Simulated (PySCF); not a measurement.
# Timings for C7H11FSi: ωB97X-D and PBE0

C7H11FSi (SMILES C#CCC(C)[SiH]1CC1F) has 20 atoms, and is taken here as neutral and with spin multiplicity 1. An NMR calculation at the PBE0/pcSseg-1 level (215 basis functions) finished in 80 s in PySCF, on 1 thread of an Arm Neoverse N1. Every run below took under five minutes.

Neighbour distances include: Si–C 1.87 to 1.89 Å, C–F 1.38 Å, C–C 1.21 to 1.54 Å, Si–H 1.48 Å. NMR calculations, computed with PySCF 2.14.0 (with in-house routines). Settings: pcSseg-1 (215 functions); density fitting. Each one ran with 1 thread of an Arm Neoverse N1.

| Method | Mean C shielding (ppm) | Mean H shielding (ppm) | HOMO–LUMO gap (eV) | Wall time | Notes |
| --- | --- | --- | --- | --- | --- |
| PBE0 | 140.4 | 29.25 | 7.30 | 80 s | also field gradients |
| ωB97X-D | 140.9 | 29.41 | 10.90 | 98 s |  |

No cost ratio is given, since the runs differ in settings.

Each time is the wall time of a single run on a host shared with other jobs, which makes it rough. Results belong to these settings; their convergence is not shown here.
